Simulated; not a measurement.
# How long does CCSD(T) take for GeSiH5?

GeSiH5 has 7 atoms, and is taken here with a charge of +1 and with spin multiplicity 1. A run at the CCSD(T)/def2-TZVPP level (160 basis functions) took 36 s, on 2 threads of an Arm Neoverse N1. Every run below took under a minute.

Neighbour distances: Ge–Si 2.41 Å, Ge–H 1.53 Å, Si–H 1.47 to 1.48 Å. Single points, run with an electronic-structure code. Settings: def2-TZVPP (160 functions). Hardware for each run: 2 threads of an Arm Neoverse N1.
- PBE-D4: 2.2 s; energy −2368.71111 hartree
- r²SCAN-D4: 5.5 s; energy −2369.14207 hartree
- B3LYP-D4: 3.9 s; energy −2369.26586 hartree
- PBE0-D4: 3.2 s; energy −2368.79800 hartree, HOMO–LUMO gap 5.24 eV
- ωB97M-V: 12 s; energy −2369.02912 hartree
- CCSD(T) (14 frozen orbitals): 36 s; energy −2367.33352 hartree, correlation energy −0.40348 hartree

At the same numerical settings on the same kind of machine, r²SCAN-D4 took about 2.6 times as long as PBE-D4, ωB97M-V about 5.6 times and CCSD(T) about 16 times.

The CCSD(T) run was launched with `dft run in.yaml --threads 2 --pin off --events-out ev --progress --plain --max-ram 4352MiB`.

Times are wall-clock times, each measured once on a shared host, where other jobs can slow it. The times of the program are those of a development build of December 2026. Unless noted, its times include a search for a lower state from other starts. Results belong to these settings; their convergence is not shown here.
